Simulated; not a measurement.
# The cost of calculations on C2H10AlNO

C2H10AlNO (SMILES [CH3][Al-]([CH3])([NH3+])[OH]) has 15 atoms, and is taken here as neutral and with spin multiplicity 1. A run at the CCSD(T)/def2-TZVPP level (306 basis functions) needed 17 min, on 4 threads of an Arm Neoverse V1.

Neighbour distances include: Al–O 1.75 Å, Al–N 2.05 Å, Al–C 1.97 Å, O–H 0.95 Å. Single points, run with an electronic-structure code. Hardware for each run: 4 threads of an Arm Neoverse V1.

| Method | Basis | Energy (hartree) | Correlation energy (hartree) | HOMO–LUMO gap (eV) | Dipole (D) | Wall time | Notes |
| --- | --- | --- | --- | --- | --- | --- | --- |
| LDA | def2-TZVPP (306 functions) | −452.00484 | – | 4.63 | – | 1.9 s |  |
| revPBE-D4 | def2-TZVPP (306 functions) | −454.74827 | – | 4.58 | – | 3.0 s |  |
| B97M-V | def2-TZVPP (306 functions) | −454.76041 | – | 5.11 | – | 13 s |  |
| r²SCAN-D4 | def2-TZVPP (306 functions) | −454.70523 | – | 5.60 | 3.73 | 7.0 s | also forces |
| HSE06-D4 | def2-TZVPP (306 functions) | −454.47359 | – | 5.95 | – | 4.7 s |  |
| PBE0-D4 | def2-TZVPP (306 functions) | −454.49224 | – | 6.72 | – | 4.7 s |  |
| ωB97X-V | def2-TZVPP (306 functions) | −454.74137 | – | 10.95 | – | 11 s |  |
| B2PLYP | def2-TZVPP (306 functions) | −454.55927 | – | – | – | 8.0 s | 9 frozen orbitals |
| MP2 | def2-QZVPP (598 functions) | −454.00433 | −0.99071 | – | – | 53 s | 9 frozen orbitals |
| RPA@PBE | def2-TZVPP (306 functions) | −454.47080 | −1.52575 | – | – | 11 s | 9 frozen orbitals |
| CCSD(T) | def2-TZVPP (306 functions) | −454.00316 | −1.00731 | – | – | 17 min | 9 frozen orbitals |

On like hardware and at like settings, B2PLYP/def2-TZVPP took about 4.2 times as long as LDA/def2-TZVPP, RPA@PBE/def2-TZVPP about 5.5 times and CCSD(T)/def2-TZVPP about 540 times. No ratio to LDA/def2-TZVPP is drawn for r²SCAN-D4/def2-TZVPP or MP2/def2-QZVPP, since the runs differ in settings.

The CCSD(T)/def2-TZVPP run was launched with `dft run in.yaml --threads 4 --pin off --events-out ev --progress --plain --max-ram 10444MiB`.

Each time is the wall time of a single run on a shared host, where other jobs can slow it. The times of the program are those of a development build of December 2026. Unless noted, its times include a search for a lower state from other starts. Results belong to these settings; their convergence is not shown here.
